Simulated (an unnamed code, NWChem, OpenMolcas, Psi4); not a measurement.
# Timings for InNH3: PBE, CCSD(T) and more

InNH3 has 5 atoms, and is taken here with a charge of +1 and with spin multiplicity 1. A run at the CCSD(T)/def2-SVP level (55 basis functions) needed 4.2 s in the unnamed code, on 1 thread of an Arm Neoverse V1.

Neighbour distances: In–N 2.04 Å, In–H 1.76 Å, N–H 1.01 Å. Single points, run with the unnamed code. Settings: def2-SVP (55 functions); core potential. Hardware for each run: 1 thread of an Arm Neoverse V1.

| Method | Energy (hartree) | Correlation energy (hartree) | HOMO–LUMO gap (eV) | Wall time | Notes |
| --- | --- | --- | --- | --- | --- |
| SVWN5 | −245.53178 | – | 0.97 | 2.2 s |  |
| revPBE | −246.35910 | – | 1.02 | 3.3 s |  |
| r²SCAN | −246.35255 | – | 1.33 | 6.3 s |  |
| HF | −245.05214 | – | 8.89 | 1.2 s |  |
| B3LYP | −246.38530 | – | 2.43 | 3.3 s |  |
| HSE06 | −246.24625 | – | 2.15 | 3.6 s |  |
| PBE0 | −246.25010 | – | 2.92 | 3.3 s |  |
| B2PLYP | −245.98506 | – | – | 5.1 s | 5 frozen orbitals |
| MP2 | −245.30414 | −0.25199 | – | 1.3 s | 5 frozen orbitals |
| RPA@PBE | −245.45720 | −0.43934 | – | 5.7 s | 5 frozen orbitals |
| CCSD(T) | −245.33592 | −0.28378 | – | 4.2 s | 5 frozen orbitals |

At the same numerical settings on the same kind of machine, PBE0 took about 2.8 times as long as HF. No ratio to HF is drawn for some of the others, because of different settings or searches for a lower state. MP2 gives 89 % of the correlation energy of CCSD(T).

The geometry is the same as above. Single points, run with OpenMolcas 26.06. Settings: def2-SVP (55 functions); core potential. Hardware for each run: 1 thread of an Arm Neoverse V2.

| Method | Energy (hartree) | Correlation energy (hartree) | HOMO–LUMO gap (eV) | Notes |
| --- | --- | --- | --- | --- |
| PBE | −246.25221 | – | 1.00 |  |
| r²SCAN | −246.35246 | – | 1.33 |  |
| HF | −245.05214 | – | 8.89 |  |
| PBE0 | −246.25010 | – | 2.92 |  |
| B2PLYP | −245.98506 | – | – | 5 frozen orbitals |
| MP2 | −245.30414 | −0.25199 | – | 5 frozen orbitals |
| CCSD(T) | −245.33592 | −0.28378 | – | 5 frozen orbitals |

MP2 gives 89 % of the correlation energy of CCSD(T).

The geometry is the same as above. Single points, computed with Psi4 1.11. Settings: def2-SVP (55 functions); core potential.

| Method | Energy (hartree) | Correlation energy (hartree) | HOMO–LUMO gap (eV) | Hardware | Notes |
| --- | --- | --- | --- | --- | --- |
| PBE | −246.25221 | – | 1.00 | 1 thread, Intel Xeon 6975P-C (Granite Rapids) | also forces |
| TPSS | −246.25254 | – | 1.15 | 1 thread, Intel Xeon 6975P-C (Granite Rapids) |  |
| HF | −245.05214 | – | 8.89 | 1 thread, Intel Xeon 6975P-C (Granite Rapids) |  |
| HSE06 | −246.25278 | – | 2.14 | 1 thread, Intel Xeon Platinum 8488C (Sapphire Rapids) | also forces |
| MP2 | −245.30414 | −0.25199 | – | 1 thread, Intel Xeon 6975P-C (Granite Rapids) | 5 frozen orbitals |
| CCSD(T) | −245.33592 | −0.28378 | – | 1 thread, Intel Xeon 6975P-C (Granite Rapids) | 5 frozen orbitals |

No ratio to PBE is drawn for the higher levels, since the runs differ in hardware or settings. MP2 gives 89 % of the correlation energy of CCSD(T).

The geometry is the same as above. Single points, computed with NWChem 7.3.0. Settings: def2-SVP (55 functions); core potential. Each one ran with 1 thread of an Intel Xeon at 2.3 GHz.

| Method | Energy (hartree) | Correlation energy (hartree) | HOMO–LUMO gap (eV) | Notes |
| --- | --- | --- | --- | --- |
| PBE | −246.25221 | – | 1.00 |  |
| HF | −245.05214 | – | 8.89 |  |
| PBE0 | −246.25010 | – | 2.92 |  |
| MP2 | −245.30414 | −0.25199 | – | 5 frozen orbitals |
| CCSD(T) | −245.33592 | −0.28378 | – | 5 frozen orbitals |

With matching settings and hardware, PBE0 took about as long as PBE. No ratio to PBE is drawn for MP2 or CCSD(T), since the runs differ in settings. MP2 gives 89 % of the correlation energy of CCSD(T).

The CCSD(T) (unnamed code) run was launched with `dft run input.yaml --threads 1 --pin off --max-ram 3480MiB --events-out events.jsonl --progress --plain --runs-dir runs`.

Times are wall-clock times, each measured once on a shared host, where other jobs can slow it. The times of the unnamed code are those of a development build of December 2026. Unless noted, its times include a search for a lower state from other starts. The results hold for the settings shown, and need not be converged.
